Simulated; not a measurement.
Timings for C2HLiN: r²SCAN, CCSD(T) and more

C2HLiN (SMILES [Li][N]=C=[CH+]) has 5 atoms, and is taken here with a charge of +1 and with spin multiplicity 1. A run at the CCSD(T)/def2-TZVPP level (126 basis functions) took 34 s, on 1 thread of an AMD EPYC (Zen 3).

Neighbour distances: C–N 1.17 Å, C–C 1.37 Å, Li–N 1.94 Å, C–H 1.10 Å. Single points, run with an electronic-structure code. Each run used 1 thread of an AMD EPYC (Zen 3).

Method   Basis                       Energy (hartree)  Correlation energy (hartree)  HOMO–LUMO gap (eV)  Wall time  Notes
PBE0     def2-TZVPD (137 functions)  −138.59678        –                             2.75                7.5 s      also forces
CCSD(T)  def2-TZVPP (126 functions)  −138.49463        −0.53812                      –                   34 s       3 frozen orbitals

No cost ratio is given, since the runs differ in settings.

Another geometry was used too. Neighbour distances: C–N 1.20 Å, C–C 1.27 Å, Li–N 1.87 Å, C–H 1.06 Å. Single point, run with an electronic-structure code. Settings: def2-SVP (56 functions); no search from other starts. r²SCAN-D4 took 1.4 s on 1 thread of an Intel Xeon 6975P-C (Granite Rapids). Result: energy −138.52940 hartree, HOMO–LUMO gap 0.00 eV.

The CCSD(T)/def2-TZVPP run was launched with:
    dft run input.yaml --threads 1 --pin off --max-ram 2610MiB --events-out events.jsonl --progress --plain --runs-dir runs

Times are wall-clock times, each measured once on a shared host, where other jobs can slow it. The program was a development build of December 2026, and later builds may differ in speed. Unless noted, its times include a search for a lower state from other starts. The results hold for the settings shown, and need not be converged.
